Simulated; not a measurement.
# What HF and r²SCAN cost for C4H3P

C4H3P (SMILES C#CPC#C) has 8 atoms, and is taken here as neutral and with spin multiplicity 1. A run at the r²SCAN-D4/def2-SVP level (89 basis functions) needed 3.9 s, on 1 thread of an Intel Xeon at 2.5 GHz (Skylake/Cascade Lake).

Neighbour distances: C–P 1.77 Å, C–C 1.20 Å, P–H 1.41 Å, C–H 1.05 Å. Single points, run with an electronic-structure code. Hardware for each run: 1 thread of an Intel Xeon at 2.5 GHz (Skylake/Cascade Lake).
- r²SCAN-D4 (def2-SVP, 89 functions; no search from other starts): 3.9 s; energy −495.07599 hartree
- HF (STO-3G, 32 functions): 0.49 s; energy −488.10157 hartree

No ratio is drawn from the two times, since the runs differ in settings.

The r²SCAN-D4/def2-SVP run was launched with `dft run input.yaml --threads 1 --pin off --max-ram 2610MiB --events-out events.jsonl --progress --plain --runs-dir runs`.

Each time is the wall time of a single run on a shared host, where other jobs can slow it. The times of the program are those of a development build of December 2026. Unless noted, its times include a search for a lower state from other starts. Results belong to these settings; their convergence is not shown here.
